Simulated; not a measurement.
# Timings for CuSi63: PBEsol and HSE06

The system is a supercell of composition CuSi63. A run at the HSE06 level (64 atoms, 1×1×1 shifted k mesh) finished in 9.9 min, on 7 threads of an Arm Neoverse V2.

Starting cell: 64 atoms, edges of 10.866 Å, angles of 90°, 20.04 Å³ per atom. Relaxation of the atoms, computed with an electronic-structure code. Further output: populations. Settings: plane waves to 420 eV with PAW; a 1×1×1 shifted k mesh; spin-polarised; symmetry off. PBEsol took 1.7 min on 7 threads of an Arm Neoverse V2. Result: gap 0.15 eV, net moment 1.00 μB.

Cell: 64 atoms, edges of 10.866 Å, angles of 90°, 20.04 Å³ per atom. Its atoms' positions may differ from those above. Single point with forces, populations and analysis of states, computed with an electronic-structure code. Settings: plane waves to 420 eV with PAW; a 1×1×1 shifted k mesh; spin-polarised; symmetry off. HSE06 took 9.9 min on 7 threads of an Arm Neoverse V2. Result: largest force 0.398 eV/Å.

At one k point in this cell, the results of HSE06 may be off.

Times are wall-clock times, each measured once on a host shared with other jobs, which makes it rough. The times of the program are those of a development build of December 2026. With spin, its times can include a search for a lower state. Gaps lie between the cell's highest filled and lowest empty level on the k mesh. The results hold for the settings shown, and need not be converged.
